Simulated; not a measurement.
Si3H3: results and run times by method

Si3H3 (SMILES [H+].[Si-]#[Si][SiH2-]) has 6 atoms, and is taken here with a charge of −1 and with spin multiplicity 1. A run at the r²SCAN-D4/def2-SVPD level (96 basis functions) took 5.1 s, on 1 thread of an AMD EPYC (Zen 3). Every run below took under ten seconds.

Neighbour distances: Si–Si 2.18 to 2.22 Å, Si–H 1.54 to 1.58 Å. No bond of normal length joins Si3H2 and H, which come within 1.99 Å. Single points, computed with an electronic-structure code. Each run used 1 thread of an AMD EPYC (Zen 3).

Method     Basis                     Energy (hartree)  HOMO–LUMO gap (eV)  Wall time  Notes
r²SCAN-D4  def2-SVPD (96 functions)  −869.83457        0.64                5.1 s      no search from other starts
HF         STO-3G (30 functions)     −858.11528        –                   0.60 s

No cost ratio is given, since the runs differ in settings.

The r²SCAN-D4/def2-SVPD run was launched with:
    dft run input.yaml --threads 1 --pin off --max-ram 2610MiB --events-out events.jsonl --progress --plain --runs-dir runs

Each time is the wall time of a single run on a host shared with other jobs, which makes it rough. The times of the program are those of a development build of December 2026. Unless noted, its times include a search for a lower state from other starts. The results hold for the settings shown, and need not be converged.
